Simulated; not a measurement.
# CH6O2Si at 12 levels of theory: results, times and hardware

CH6O2Si has 10 atoms, and is taken here as neutral and with spin multiplicity 1. A run at the CCSD(T)/def2-TZVPP level (219 basis functions) finished in 48 s, on 4 threads of an Arm Neoverse V2. Every run below took under a minute.

Neighbour distances: Si–O 1.58 to 1.61 Å, Si–C 1.76 Å, O–H 0.96 to 1.12 Å, C–H 1.09 Å. No bond of normal length joins CH4O2Si, H and H, which come within 1.08 Å. The geometry comes from a search for a transition state. Single points, run with an electronic-structure code. Each one ran with 4 threads of an Arm Neoverse V2.

| Method | Basis | Energy (hartree) | Correlation energy (hartree) | HOMO–LUMO gap (eV) | Wall time | Notes |
| --- | --- | --- | --- | --- | --- | --- |
| LDA | def2-TZVPP (219 functions) | −479.10917 | – | – | 0.70 s |  |
| PBE-D4 | def2-TZVPP (219 functions) | −481.36937 | – | – | 1.1 s |  |
| B97M-V | def2-TZVPP (219 functions) | −481.60409 | – | – | 4.8 s |  |
| r²SCAN-D4 | def2-TZVPP (219 functions) | −481.60372 | – | – | 2.3 s |  |
| HF | STO-3G (30 functions) | −473.95834 | – | – | 0.10 s |  |
| B3LYP-D4 | def2-TZVPP (219 functions) | −481.75976 | – | – | 1.4 s |  |
| PBE0-D4 | def2-TZVPP (219 functions) | −481.39141 | – | 4.89 | 1.6 s |  |
| ωB97M-V | def2-TZVPP (219 functions) | −481.62073 | – | – | 4.1 s |  |
| B2PLYP | def2-TZVPP (219 functions) | −481.46189 | – | – | 2.8 s | 8 frozen orbitals |
| MP2 | def2-QZVPP (421 functions) | −480.94831 | −0.88462 | – | 10 s | 8 frozen orbitals |
| RPA@PBE | def2-TZVPP (219 functions) | −481.29857 | −1.30966 | – | 3.0 s | 8 frozen orbitals |
| CCSD(T) | def2-TZVPP (219 functions) | −480.92367 | −0.87894 | – | 48 s | 8 frozen orbitals |

At the same numerical settings on the same kind of machine, B2PLYP/def2-TZVPP took about 2.5 times as long as PBE-D4/def2-TZVPP, RPA@PBE/def2-TZVPP about 2.7 times and CCSD(T)/def2-TZVPP about 43 times. No ratio to PBE-D4/def2-TZVPP is drawn for MP2/def2-QZVPP, since the runs differ in settings.

The CCSD(T)/def2-TZVPP run was launched with `dft run in.yaml --threads 4 --pin off --events-out ev --progress --plain --max-ram 9574MiB`.

Each time is the wall time of a single run on a shared host, where other jobs can slow it. The times of the program are those of a development build of December 2026. Unless noted, its times include a search for a lower state from other starts. The results hold for the settings shown, and need not be converged.
